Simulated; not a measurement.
# CH4OSi: results and run times by method

CH4OSi (SMILES [O-][CH][SiH3]) has 7 atoms, and is taken here with a charge of −1 and with spin multiplicity 2. A run at the CCSD(T)/def2-SVPD level (99 basis functions) finished in 11 s, on 2 threads of an Arm Neoverse V2. Every run below took under a minute.

Neighbour distances: Si–C 1.85 Å, C–O 1.29 Å, Si–H 1.51 to 1.53 Å, C–H 1.13 Å. Single points, run with an electronic-structure code. Settings: unrestricted. Hardware for each run: 2 threads of an Arm Neoverse V2.

| Method | Basis | Energy (hartree) | Correlation energy (hartree) | Wall time | Notes |
| --- | --- | --- | --- | --- | --- |
| MP2 | def2-TZVPPD (193 functions) | −404.53175 | −0.53916 | 4.5 s | 7 frozen orbitals |
| CCSD(T) | def2-SVPD (99 functions) | −404.26329 | −0.50144 | 11 s | 7 frozen orbitals |

No ratio is drawn from the two times, since the runs differ in settings.

Another geometry was used too. Neighbour distances: Si–C 1.83 Å, C–O 1.28 Å, Si–H 1.49 to 1.51 Å, C–H 1.12 Å. Single point, run with an electronic-structure code. Settings: def2-SVPD (99 functions); unrestricted; no search from other starts. r²SCAN-D4 took 1.9 s on 2 threads of an Arm Neoverse V2. Result: energy −404.93798 hartree.

The CCSD(T)/def2-SVPD run was launched with `dft run input.yaml --threads 2 --pin off --max-ram 4350MiB --events-out events.jsonl --progress --plain --runs-dir runs`.

Times are wall-clock times, each measured once on a host shared with other jobs, which makes it rough. The program was a development build of December 2026, and later builds may differ in speed. Unless noted, its times include a search for a lower state from other starts. The results hold for the settings shown, and need not be converged.
